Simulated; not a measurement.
The cost of calculations on C5H7N3

C5H7N3 (SMILES CC1=NN=CC1C=N) has 15 atoms, and is taken here as neutral and with spin multiplicity 1. A run at the r²SCAN-D4/def2-SVP level (147 basis functions) took 6.0 s, on 2 threads of an Intel Xeon at 2.5 GHz (Skylake/Cascade Lake).

Neighbour distances include: N–N 1.38 Å, C–N 1.25 to 1.28 Å, C–C 1.48 to 1.52 Å, N–H 1.02 Å. Single points, computed with an electronic-structure code. Each one ran with 2 threads of an Intel Xeon at 2.5 GHz (Skylake/Cascade Lake).

Method     Basis                     Energy (hartree)  HOMO–LUMO gap (eV)  Wall time  Notes
r²SCAN-D4  def2-SVP (147 functions)  −358.44537        3.69                6.0 s      no search from other starts
HF         STO-3G (47 functions)     −352.21767        –                   0.81 s

No ratio is drawn from the two times, since the runs differ in settings.

The r²SCAN-D4/def2-SVP run was launched with:
    dft run input.yaml --threads 2 --pin off --max-ram 5220MiB --events-out events.jsonl --progress --plain --runs-dir runs

Each time is the wall time of a single run on a shared host, where other jobs can slow it. The program was a development build of December 2026, and later builds may differ in speed. Unless noted, its times include a search for a lower state from other starts. The results hold for the settings shown, and need not be converged.
